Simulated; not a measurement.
# The cost of calculations on Li32PF31

The system is a supercell of composition Li32PF31. A relaxation of the atoms at the HSE06 level (64 atoms, 1×1×1 shifted k mesh) finished in 30 s, on one NVIDIA GB300 GPU and 8 threads of an Arm Neoverse V2. Every run below took under a minute.

Starting cell: 64 atoms, edges of 8.015 Å, angles of 90°, 8.05 Å³ per atom. Relaxation of the atoms, run with an electronic-structure code. Further output: populations and analysis of states. Settings: plane waves to 420 eV with PAW; a 1×1×1 shifted k mesh; spin-polarised; symmetry off. HSE06 took 30 s on one NVIDIA GB300 GPU and 8 threads of an Arm Neoverse V2. Result: gap 2.25 eV, net moment 2.00 μB.

Starting cell: 64 atoms, edges of 8.015 Å, angles of 90°, 8.05 Å³ per atom. Its atoms' positions may differ from those above. Relaxation of the atoms, computed with an electronic-structure code. Further output: populations. Settings: plane waves to 420 eV with PAW; a 1×1×1 shifted k mesh; spin-polarised; symmetry off. PBEsol took 8.8 s on one NVIDIA GB300 GPU and 8 threads of an Arm Neoverse V2. Result: gap 0.70 eV, net moment 2.00 μB.

The HSE06 run was launched with `dft run in.yaml --threads 8 --pin off --max-ram 118750MiB --runs-dir r --events-out ev --progress --plain --backend cuda --devices 0,`.

Each time is the wall time of a single run on a shared host, where other jobs can slow it. Other jobs may have used the GPU too. The program was a development build of December 2026, and later builds may differ in speed. With spin, its times can include a search for a lower state. Gaps lie between the cell's highest filled and lowest empty level on the k mesh. The 1×1×1 mesh is coarse, and a denser one would cost more. Results belong to these settings; their convergence is not shown here.
